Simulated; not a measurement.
# Timings for C2H3F2O: HF and r²SCAN

C2H3F2O (SMILES OC[C+](F)F) has 8 atoms, and is taken here with a charge of +1 and with spin multiplicity 1. A run at the r²SCAN-D4/def2-SVP level (85 basis functions) took 4.2 s, on 1 thread of an AMD EPYC (Zen 3).

Neighbour distances include: C–F 1.28 Å, C–O 1.35 Å, C–C 1.43 Å, O–H 0.97 Å. Single points, run with an electronic-structure code. Each one ran with 1 thread of an AMD EPYC (Zen 3).
- r²SCAN-D4 (def2-SVP, 85 functions; no search from other starts): 4.2 s; energy −352.11875 hartree
- HF (STO-3G, 28 functions): 0.50 s; energy −346.16940 hartree

No ratio is drawn from the two times, since the runs differ in settings.

The r²SCAN-D4/def2-SVP run was launched with `dft run input.yaml --threads 1 --pin off --max-ram 2610MiB --events-out events.jsonl --progress --plain --runs-dir runs`.

Times are wall-clock times, each measured once on a shared host, where other jobs can slow it. The times of the program are those of a development build of December 2026. Unless noted, its times include a search for a lower state from other starts. The results hold for the settings shown, and need not be converged.
